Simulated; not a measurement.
# How long does CCSD(T) take for Au2?

Au2 (SMILES [Au][Au]) has 2 atoms, and is taken here as neutral and with spin multiplicity 1. A run at the CCSD(T)/def2-QZVPP level (176 basis functions) finished in 9.5 s, on one NVIDIA H100 GPU and 2 threads of an AMD EPYC 7R13 (Zen 3). Every run below took under five minutes.

Neighbour distances: Au–Au 2.52 Å. Single points, computed with an electronic-structure code. Settings: core potential.

| Method | Basis | Energy (hartree) | Correlation energy (hartree) | HOMO–LUMO gap (eV) | Wall time | Hardware | Notes |
| --- | --- | --- | --- | --- | --- | --- | --- |
| BLYP-D4 | def2-TZVPP (112 functions) | −271.47144 | – | 1.95 | 1.1 s | 2 threads, AMD EPYC 7R13 (Zen 3) |  |
| revPBE-D4 | def2-TZVPP (112 functions) | −271.67066 | – | 2.09 | 0.90 s | 2 threads, AMD EPYC 7R13 (Zen 3) |  |
| B97M-V | def2-TZVPP (112 functions) | −271.46499 | – | 2.28 | 3.3 s | 2 threads, AMD EPYC 7R13 (Zen 3) |  |
| r²SCAN-D4 | def2-TZVPP (112 functions) | −271.60297 | – | 2.44 | 2.0 s | 2 threads, AMD EPYC 7R13 (Zen 3) | also forces |
| HSE06-D4 | def2-TZVPP (112 functions) | −271.47972 | – | 3.04 | 1.3 s | 2 threads, AMD EPYC 7R13 (Zen 3) |  |
| PBE0-D4 | def2-TZVPP (112 functions) | −271.48019 | – | 3.78 | 1.1 s | 2 threads, AMD EPYC 7R13 (Zen 3) |  |
| ωB97X-V | def2-TZVPP (112 functions) | −271.40607 | – | 7.47 | 3.1 s | 2 threads, AMD EPYC 7R13 (Zen 3) |  |
| PBE-QIDH | def2-TZVPP (112 functions) | −271.23118 | – | – | 2.2 s | 2 threads, AMD EPYC 7R13 (Zen 3) | no frozen orbitals |
| RPA@PBE | def2-TZVPP (112 functions) | −271.13707 | −1.57133 | – | 1.9 s | 2 threads, AMD EPYC 7R13 (Zen 3) | no frozen orbitals |
| CCSD(T) | def2-TZVPP (112 functions) | −270.78515 | −1.17928 | – | 6.5 s | 2 threads, AMD EPYC 7R13 (Zen 3) | no frozen orbitals |
| CCSD(T) | def2-QZVPP (176 functions) | −270.95244 | −1.34436 | – | 9.5 s | 1 × NVIDIA H100 + 2 threads, AMD EPYC 7R13 (Zen 3) | no frozen orbitals |

At the same numerical settings on the same kind of machine, PBE-QIDH/def2-TZVPP took about 1.9 times as long as BLYP-D4/def2-TZVPP, RPA@PBE/def2-TZVPP about 1.7 times and CCSD(T)/def2-TZVPP about 5.7 times. No ratio to BLYP-D4/def2-TZVPP is drawn for r²SCAN-D4/def2-TZVPP or CCSD(T)/def2-QZVPP, since the runs differ in hardware or settings.

Neighbour distances at the start: Au–Au 2.52 Å. Geometry optimisations, computed with an electronic-structure code. Settings: def2-TZVPP (112 functions); core potential. Each run used 2 threads of an Intel Xeon at 2.5 GHz (Skylake/Cascade Lake).

| Method | Energy (hartree) | Wall time | Notes |
| --- | --- | --- | --- |
| PBE-D4 | −271.57735 | 16 s |  |
| r²SCAN-D4 | −271.60323 | 29 s |  |
| B3LYP-D4 | −271.59613 | 25 s |  |
| B2PLYP | −271.21207 | 65 s | no frozen orbitals |

No ratio to PBE-D4 is drawn for r²SCAN-D4, B3LYP-D4 or B2PLYP, because of possibly different numbers of steps.

The CCSD(T)/def2-QZVPP run was launched with `dft run in.yaml --threads 2 --pin off --events-out ev --progress --plain --max-ram 32768MiB --backend cuda --devices 0, --max-vram 18GiB`.

Times are wall-clock times, each measured once on a host shared with other jobs, which makes it rough. Other jobs may have used the GPU too. The times of the program are those of a development build of December 2026. Unless noted, its times include a search for a lower state from other starts. The results hold for the settings shown, and need not be converged.
